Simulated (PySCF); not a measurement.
# The cost of calculations on C5H9O2

C5H9O2 (SMILES CCC(C)C(=O)[O-]) has 16 atoms, and is taken here with a charge of −1 and with spin multiplicity 1. An NMR calculation at the PBE0/6-311+G(2d,p) level (243 basis functions) took 24 s in PySCF, on 1 thread of an Arm Neoverse V1. Every run below took under a minute.

Neighbour distances: C–O 1.24 Å, C–C 1.52 to 1.60 Å, C–H 1.09 to 1.10 Å. NMR calculations, run with PySCF 2.14.0 (with in-house routines). Settings: density fitting. Each run used 1 thread of an Arm Neoverse V1.
- HCTH407 (6-311G**, 180 functions): 33 s; mean C shielding 127.5 ppm, mean H shielding 30.86 ppm, HOMO–LUMO gap 3.57 eV
- CAM-B3LYP (pcSseg-1, 164 functions): 24 s; mean C shielding 122.7 ppm, mean H shielding 30.71 ppm, HOMO–LUMO gap 8.53 eV
- PBE0 (6-311+G(2d,p), 243 functions; continuum solvent, chloroform): 24 s; mean C shielding 127.5 ppm, mean H shielding 30.74 ppm, HOMO–LUMO gap 6.39 eV

No ratio to HCTH407/6-311G** is drawn for CAM-B3LYP/pcSseg-1 or PBE0/6-311+G(2d,p), since the runs differ in settings.

Each time is the wall time of a single run on a shared host, where other jobs can slow it. The results hold for the settings shown, and need not be converged.
